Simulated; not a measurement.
# CH7BO at 2 levels of theory: results, times and hardware

CH7BO has 10 atoms, and is taken here as neutral and with spin multiplicity 1. A geometry optimisation at the PBE0-D4/cc-pVDZ level (77 basis functions) took 75 s, on 1 thread of an Arm Neoverse N1.

Neighbour distances at the start: B–C 1.56 Å, O–H 0.97 to 0.98 Å, C–H 1.10 to 1.11 Å, B–H 1.20 Å. No bond of normal length joins CH5B and H2O, which come within 1.87 Å. Geometry optimisation, run with an electronic-structure code. Settings: cc-pVDZ (77 functions). PBE0-D4 took 75 s on 1 thread of an Arm Neoverse N1. Result: energy −142.21512 hartree, dipole 4.09 D.

Neighbour distances at the start: B–C 1.55 Å, O–H 0.98 to 0.99 Å, C–H 1.11 to 1.12 Å, B–H 1.21 to 1.22 Å. No bond of normal length joins CH5B and H2O, which come within 1.86 Å. Geometry optimisation, run with an electronic-structure code. Settings: def2-SVP (77 functions). LDA took 27 s on 1 thread of an Arm Neoverse V1. Result: energy −141.01766 hartree, dipole 4.37 D.

The PBE0-D4/cc-pVDZ run was launched with `dft run input.yaml --threads 1 --pin off --max-ram 2048MiB --backend cpu --events-out ev --progress --plain --runs-dir out`.

Times are wall-clock times, each measured once on a shared host, where other jobs can slow it. The program was a development build of December 2026, and later builds may differ in speed. Unless noted, its times include a search for a lower state from other starts. Results belong to these settings; their convergence is not shown here.
